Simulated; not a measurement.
# Timings for CH3Cl2Y: PBE, CCSD(T) and more

CH3Cl2Y has 7 atoms, and is taken here as neutral and with spin multiplicity 3, which need not be its ground state. A run at the CCSD(T)/def2-QZVPP level (368 basis functions) took 62 s, on one NVIDIA H100 GPU and 1 thread of an AMD EPYC 7R13 (Zen 3). Every run below took under five minutes.

Neighbour distances: Y–Cl 2.46 Å, Y–C 2.31 Å, C–H 1.11 Å. The geometry need not be a minimum. Single points, computed with an electronic-structure code. Settings: unrestricted; core potential.

| Method | Basis | Energy (hartree) | Correlation energy (hartree) | Wall time | Hardware | Notes |
| --- | --- | --- | --- | --- | --- | --- |
| PBE | def2-TZVP (163 functions) | −998.29411 | – | 25 s | 1 thread, AMD EPYC 7R13 (Zen 3) |  |
| r²SCAN | def2-TZVP (163 functions) | −998.66165 | – | 37 s | 1 thread, AMD EPYC 7R13 (Zen 3) |  |
| B3LYP | def2-TZVP (163 functions) | −998.77246 | – | 22 s | 1 thread, AMD EPYC 7R13 (Zen 3) |  |
| PBE0 | def2-TZVP (163 functions) | −998.35779 | – | 15 s | 1 thread, AMD EPYC 7R13 (Zen 3) |  |
| ωB97M-V | def2-TZVP (163 functions) | −998.56521 | – | 99 s | 1 thread, AMD EPYC 7R13 (Zen 3) |  |
| B2PLYP | def2-TZVP (163 functions) | −998.27461 | – | 24 s | 1 thread, AMD EPYC 7R13 (Zen 3) | 15 frozen orbitals |
| CCSD(T) | def2-TZVPP (213 functions) | −997.29293 | −0.66522 | 18 s | 1 × NVIDIA H100 + 1 thread, AMD EPYC 7R13 (Zen 3) | 15 frozen orbitals |
| CCSD(T) | def2-QZVPP (368 functions) | −997.37577 | −0.71830 | 62 s | 1 × NVIDIA H100 + 1 thread, AMD EPYC 7R13 (Zen 3) | 15 frozen orbitals |

No ratio to PBE/def2-TZVP is drawn for the higher levels, because of different hardware or settings or searches for a lower state.

The CCSD(T)/def2-QZVPP run was launched with `dft run in.yaml --threads 1 --pin off --events-out ev --progress --plain --max-ram 24576MiB --backend cuda --devices 0, --max-vram 18GiB`.

Times are wall-clock times, each measured once on a host shared with other jobs, which makes it rough. Other jobs may have used the GPU too. The times of the program are those of a development build of December 2026. Unless noted, its times include a search for a lower state from other starts. Results belong to these settings; their convergence is not shown here.
